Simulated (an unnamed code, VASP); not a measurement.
# The cost of calculations on Na4Br4

The system is a slab of composition Na4Br4. A run at the r²SCAN level (8 atoms, 6×6×1 k mesh) finished in 15 min in VASP, with 1 MPI rank on an Intel Xeon Platinum 8488C (Sapphire Rapids).

Cell: 8 atoms, edges of 4.267, 4.267 and 31.052 Å, angles of 90°. Single point with forces and stress, computed with VASP 6.6.1. Settings: plane waves to 440 eV with PAW (Br, Na_pv); a 6×6×1 k mesh; no spin polarisation. r²SCAN took 15 min with 1 MPI rank on an Intel Xeon Platinum 8488C (Sapphire Rapids). Result: gap 4.89 eV, largest force 0.215 eV/Å.

The time of r²SCAN includes a first step with PBE, which took 3.5 min.

The cell is the same as above. Single point with forces, stress and fields on a grid, computed with the unnamed code. Settings: plane waves to 420 eV with PAW; a 6×6×1 k mesh; no spin polarisation; PBE. Result: gap 4.08 eV, largest force 0.166 eV/Å.

Each step of the r²SCAN run was launched with `mpirun -np 1 vasp_std > vasp.out`.

Each time is the wall time of a single run on a shared host, where other jobs can slow it. Gaps lie between the cell's highest filled and lowest empty level on the k mesh. The results hold for the settings shown, and need not be converged.
